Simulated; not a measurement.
C2BeS2: results and run times by method

C2BeS2 (SMILES S=[C]1[Be][C]1=S) has 5 atoms, and is taken here as neutral and with spin multiplicity 1. A run at the r²SCAN-D4/def2-SVP level (73 basis functions) finished in 2.8 s, on 2 threads of an Arm Neoverse N1. Every run below took under ten seconds.

Neighbour distances: C–S 1.62 Å, C–C 1.35 Å, Be–C 1.73 Å. Single points, computed with an electronic-structure code. Hardware for each run: 2 threads of an Arm Neoverse N1.

Method     Basis                    Energy (hartree)  Wall time  Notes
r²SCAN-D4  def2-SVP (73 functions)  −886.77517        2.8 s      no search from other starts
HF         STO-3G (33 functions)    −875.35949        0.32 s

No ratio is drawn from the two times, since the runs differ in settings.

The r²SCAN-D4/def2-SVP run was launched with:
    dft run input.yaml --threads 2 --pin off --max-ram 4350MiB --events-out events.jsonl --progress --plain --runs-dir runs

Each time is the wall time of a single run on a shared host, where other jobs can slow it. The times of the program are those of a development build of December 2026. Unless noted, its times include a search for a lower state from other starts. Results belong to these settings; their convergence is not shown here.
